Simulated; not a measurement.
# The cost of calculations on AlSnGeH2O

AlSnGeH2O (SMILES [O]1[AlH][GeH]=[Sn+]1) has 6 atoms, and is taken here with a charge of +1 and with spin multiplicity 1. A run at the CCSD(T)/def2-SVP level (100 basis functions) needed 20 s, on 1 thread of an Intel Xeon Platinum 8375C (Ice Lake).

Neighbour distances include: Sn–Ge 2.77 Å, Sn–O 2.06 Å, Al–Ge 2.47 Å, Al–O 1.75 Å. Single points, computed with an electronic-structure code. Settings: core potential. Hardware for each run: 1 thread of an Intel Xeon Platinum 8375C (Ice Lake).
- MP2 (def2-TZVPP, 199 functions; 19 frozen orbitals): 19 s; energy −2607.36308 hartree, correlation energy −0.84405 hartree
- CCSD(T) (def2-SVP, 100 functions; 19 frozen orbitals): 20 s; energy −2606.65441 hartree, correlation energy −0.58730 hartree

No cost ratio is given, since the runs differ in settings.

Another geometry was used too. Neighbour distances include: Sn–Ge 2.74 Å, Sn–O 2.08 Å, Al–Ge 2.54 Å, Al–O 1.69 Å. Single point, computed with an electronic-structure code. Settings: def2-SVP (100 functions); no search from other starts; core potential. r²SCAN-D4 took 3.3 s on 1 thread of an Intel Xeon Platinum 8375C (Ice Lake). Result: energy −2609.56728 hartree, HOMO–LUMO gap 2.30 eV.

The CCSD(T)/def2-SVP run was launched with `dft run input.yaml --threads 1 --pin off --max-ram 2610MiB --events-out events.jsonl --progress --plain --runs-dir runs`.

Times are wall-clock times, each measured once on a shared host, where other jobs can slow it. The times of the program are those of a development build of December 2026. Unless noted, its times include a search for a lower state from other starts. The results hold for the settings shown, and need not be converged.
